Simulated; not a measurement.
# Timings for CH3BrSn: HF, CCSD(T) and more

CH3BrSn (SMILES [CH3][Sn][Br]) has 6 atoms, and is taken here as neutral and with spin multiplicity 1. A run at the CCSD(T)/def2-mTZVP level (100 basis functions) took 20 s, on 1 thread of an Arm Neoverse V2. Every run below took under a minute.

Neighbour distances: Sn–Br 2.54 Å, Sn–C 2.18 Å, C–H 1.09 Å. Single points, run with an electronic-structure code. Each one ran with 1 thread of an Arm Neoverse V2.
- HF (def2-mTZVP, 100 functions; core potential): 1.8 s; energy −2825.43880 hartree, HOMO–LUMO gap 8.68 eV
- ωB97X (x2c-SVPall, 97 functions; also forces): 13 s; energy −8821.98575 hartree, HOMO–LUMO gap 7.80 eV, dipole 2.86 D
- MRCISD+Q(2,4) (def2-mTZVP, 100 functions; core potential): 50 s; energy −2825.94905 hartree
- SC-NEVPT2(2,4) (def2-mTZVP, 100 functions; core potential): 27 s; energy −2825.92618 hartree
- CCSD(T) (def2-mTZVP, 100 functions; 14 frozen orbitals; core potential): 20 s; energy −2825.96662 hartree, correlation energy −0.52781 hartree

On like hardware and at like settings, CCSD(T)/def2-mTZVP took about 0.39 times as long as MRCISD+Q(2,4)/def2-mTZVP. A ratio under one can come from fewer iterations or a quieter host.

The CCSD(T)/def2-mTZVP run was launched with `dft run run.yaml --threads 1 --pin off --max-ram 2610MiB --events-out events.jsonl --progress --plain --runs-dir runs`.

Each time is the wall time of a single run on a shared host, where other jobs can slow it. The times of the program are those of a development build of December 2026. Unless noted, its times include a search for a lower state from other starts. The results hold for the settings shown, and need not be converged.
